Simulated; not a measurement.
HgCd3Te4: results and run times by method

The system is a periodic cell of composition HgCd3Te4. A run at the HSE06 level (64 atoms, 1×1×1 shifted k mesh) took 2.6 min, on one NVIDIA H100 GPU and 4 threads of an AMD EPYC 7R13 (Zen 3). Every run below took under five minutes.

Cell: 64 atoms, space group P1, edges of 12.987 Å, angles of 90°, 34.23 Å³ per atom. Single point with forces, populations and analysis of states, computed with an electronic-structure code. Settings: plane waves to 420 eV with PAW; a 1×1×1 shifted k mesh; no spin polarisation; symmetry off. HSE06 took 2.6 min on one NVIDIA H100 GPU and 4 threads of an AMD EPYC 7R13 (Zen 3). Result: gap 2.18 eV, largest force 0.056 eV/Å.

Starting cell: 64 atoms, space group P1, edges of 12.989 Å, angles of 90°, 34.24 Å³ per atom. Relaxation of the atoms and part of the cell, run with an electronic-structure code. Further output: populations and fields on a grid. Settings: plane waves to 420 eV with PAW; a 1×1×1 shifted k mesh; no spin polarisation; symmetry off. PBEsol took 20 s on one NVIDIA H100 GPU and 4 threads of an AMD EPYC 7R13 (Zen 3). Result: relaxed volume 34.23 Å³/atom, gap 1.36 eV.

The HSE06 run was launched with:
    dft run in.yaml --threads 4 --pin off --max-ram 61750MiB --runs-dir r --events-out ev --progress --plain --backend cuda --devices 0, --max-vram 37GiB

Times are wall-clock times, each measured once on a host shared with other jobs, which makes it rough. Other jobs may have used the GPU too. The times of the program are those of a development build of December 2026. Gaps are read on the k mesh, which can miss the band edges. The results hold for the settings shown, and need not be converged.
